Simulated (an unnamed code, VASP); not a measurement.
What r²SCAN cost for BiSBr

The system is a crystal of composition BiSBr. A relaxation of cell and atoms at the r²SCAN+rVV10 level (6 atoms, 6×6×4 k mesh) finished in 40 min in VASP, with 1 MPI rank on an Intel Xeon.

Starting cell: 6 atoms, space group P6_3/mmc, edges of 4.835, 4.835 and 6.963 Å, angles of 90°, 90° and 120°, 23.50 Å³ per atom. Relaxation of cell and atoms, computed with VASP 6.6.1. Settings: plane waves to 550 eV with PAW (Bi_d, Br, S); a 6×6×4 k mesh; no spin polarisation. r²SCAN+rVV10 took 40 min with 1 MPI rank on an Intel Xeon. Result: relaxed volume 24.22 Å³/atom, no gap.

The time of r²SCAN+rVV10 includes a first relaxation with PBE, which took 13 min.

Starting cell: 6 atoms, space group P6_3/mmc, edges of 4.268, 4.268 and 10.873 Å, angles of 90°, 90° and 120°, 28.59 Å³ per atom. Relaxation of cell and atoms, computed with the unnamed code. Further output: fields on a grid. Settings: plane waves to 420 eV with PAW; a 6×6×2 k mesh; no spin polarisation; PBEsol. Result: relaxed volume 23.50 Å³/atom, no gap.

Each step of the r²SCAN+rVV10 run was launched with:
    mpirun -np 1 vasp_std > vasp.out

Times are wall-clock times, each measured once on a host shared with other jobs, which makes it rough. The unnamed code was a development build of December 2026. Results belong to these settings; their convergence is not shown here.
